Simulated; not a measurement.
Timings for CH6NSi2: PBE, PBE0 and more

CH6NSi2 (SMILES [NH3+][SiH]=C=[SiH2]) has 10 atoms, and is taken here with a charge of +1 and with spin multiplicity 1. A geometry optimisation at the PBE0-D4/STO-3G level (34 basis functions) took 40 s, on 1 thread of an Intel Xeon Platinum 8488C (Sapphire Rapids).

Neighbour distances at the start: Si–N 2.01 Å, Si–C 1.74 to 1.79 Å, Si–H 1.46 Å, N–H 1.02 Å. Geometry optimisations, computed with an electronic-structure code.

Method   Basis                    Energy (hartree)  Wall time  Hardware
PBE-D4   6-31G* (80 functions)    −674.66130        69 s       1 thread, Arm Neoverse V1
HF       def2-SVP (94 functions)  −673.10053        98 s       1 thread, Intel Xeon at 2.5 GHz (Skylake/Cascade Lake)
PBE0-D4  STO-3G (34 functions)    −666.90484        40 s       1 thread, Intel Xeon Platinum 8488C (Sapphire Rapids)

No ratio to PBE-D4/6-31G* is drawn for PBE0-D4/STO-3G, since the runs differ in hardware and settings.

The PBE0-D4/STO-3G run was launched with:
    dft run input.yaml --threads 1 --pin off --max-ram 2048MiB --backend cpu --events-out ev --progress --plain --runs-dir out

Each time is the wall time of a single run on a shared host, where other jobs can slow it. The program was a development build of December 2026, and later builds may differ in speed. Unless noted, its times include a search for a lower state from other starts. Results belong to these settings; their convergence is not shown here.
